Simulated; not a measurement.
# How long does r²SCAN take for C2HF2Na?

C2HF2Na has 6 atoms, and is taken here as neutral and with spin multiplicity 1. A run at the r²SCAN-D4/def2-SVP level (76 basis functions) needed 1.4 s, on 2 threads of an Arm Neoverse V1. Every run below took under ten seconds.

Neighbour distances include: Na–F 1.75 to 2.17 Å, Na–C 2.86 Å, C–F 1.30 Å, C–C 1.19 Å. Single points, run with an electronic-structure code. Each run used 2 threads of an Arm Neoverse V1.

| Method | Basis | Energy (hartree) | Wall time | Notes |
| --- | --- | --- | --- | --- |
| r²SCAN-D4 | def2-SVP (76 functions) | −438.26502 | 1.4 s | no search from other starts |
| HF | STO-3G (30 functions) | −431.15018 | 0.10 s |  |

No cost ratio is given, since the runs differ in settings.

The r²SCAN-D4/def2-SVP run was launched with `dft run input.yaml --threads 2 --pin off --max-ram 4350MiB --events-out events.jsonl --progress --plain --runs-dir runs`.

Each time is the wall time of a single run on a host shared with other jobs, which makes it rough. The program was a development build of December 2026, and later builds may differ in speed. Unless noted, its times include a search for a lower state from other starts. Results belong to these settings; their convergence is not shown here.
